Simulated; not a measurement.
# The cost of calculations on C2H6F2O2Zr

C2H6F2O2Zr has 13 atoms, and is taken here as neutral and with spin multiplicity 1. A run at the CCSD(T)/def2-SVP level (145 basis functions) finished in 55 s, on 4 threads of an Arm Neoverse V2, building on an earlier run.

Neighbour distances: Zr–F 1.93 Å, Zr–O 1.92 Å, C–O 1.39 Å, C–H 1.10 Å. Single points, computed with an electronic-structure code. Settings: no search from other starts. Each one ran with 4 threads of an Arm Neoverse V2.

| Method | Basis | Energy (hartree) | Correlation energy (hartree) | HOMO–LUMO gap (eV) | Dipole (D) | Wall time | Notes |
| --- | --- | --- | --- | --- | --- | --- | --- |
| PBE-D4 | def2-TZVP (262 functions) | −477.05544 | – | 5.88 | – | 2.6 s | core potential; started from an earlier run |
| r²SCAN-D4 | def2-TZVP (262 functions) | −477.31198 | – | 6.41 | – | 5.5 s | core potential; started from an earlier run |
| HF | STO-3G (63 functions) | −3925.66154 | – | 16.98 | – | 0.40 s |  |
| HSE06-D4 | def2-TZVP (262 functions) | −477.00732 | – | 7.42 | 3.34 | 7.0 s | core potential; started from an earlier run; also forces |
| PBE0-D4 | def2-TZVP (262 functions) | −477.02854 | – | 8.17 | – | 4.0 s | core potential; started from an earlier run |
| r²SCANh-D4 | def2-TZVP (262 functions) | −477.26902 | – | 7.32 | – | 7.5 s | core potential; started from an earlier run |
| PBE-QIDH | def2-TZVP (262 functions) | −476.89022 | – | – | – | 8.5 s | 6 frozen orbitals; core potential; started from an earlier run |
| MP2 | def2-TZVP (262 functions) | −476.46112 | −1.62382 | – | – | 4.2 s | 6 frozen orbitals; core potential; started from an earlier run |
| RPA@PBE | def2-TZVP (262 functions) | −477.20219 | −2.47774 | – | – | 8.0 s | 6 frozen orbitals; core potential; started from an earlier run |
| CCSD(T) | def2-SVP (145 functions) | −475.65859 | −1.34415 | – | – | 55 s | 6 frozen orbitals; core potential; started from an earlier run |

No ratio to PBE-D4/def2-TZVP is drawn for the higher levels, because of different settings or a start from an earlier run.

The CCSD(T)/def2-SVP run was launched with `dft run in.yaml --threads 4 --pin off --events-out ev --progress --plain --max-ram 4787MiB`.

Times are wall-clock times, each measured once on a shared host, where other jobs can slow it. The program was a development build of December 2026, and later builds may differ in speed. Results belong to these settings; their convergence is not shown here.
